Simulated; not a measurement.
# Timings for Mg5S4I2: PBE and PBE0

Mg5S4I2 has 11 atoms, and is taken here as neutral and with spin multiplicity 3, which need not be its ground state. A run at the PBE0-D4/def2-TZVP level (408 basis functions) needed 14 s, on one NVIDIA H100 GPU and 2 threads of an AMD EPYC 7R13 (Zen 3).

Neighbour distances: Mg–I 2.71 to 2.94 Å, Mg–S 2.32 to 2.52 Å, Mg–Mg 3.02 to 3.29 Å. Single points, computed with an electronic-structure code. Settings: def2-TZVP (408 functions); unrestricted; no search from other starts; density fitting; core potential. Hardware for each run: one NVIDIA H100 GPU and 2 threads of an AMD EPYC 7R13 (Zen 3).

| Method | Energy (hartree) | Wall time | Notes |
| --- | --- | --- | --- |
| PBE-D4 | −3187.87051 | 14 s | started from an earlier run |
| PBE0-D4 | −3188.13935 | 14 s |  |

No ratio is drawn from the two times, since the runs differ in settings.

The PBE0-D4 run was launched with `dft run in.yaml --threads 2 --pin off --events-out ev --progress --plain --max-ram 32768MiB --backend cuda --devices 0, --max-vram 18GiB`.

Times are wall-clock times, each measured once on a host shared with other jobs, which makes it rough. Other jobs may have used the GPU too. The times of the program are those of a development build of December 2026. The results hold for the settings shown, and need not be converged.
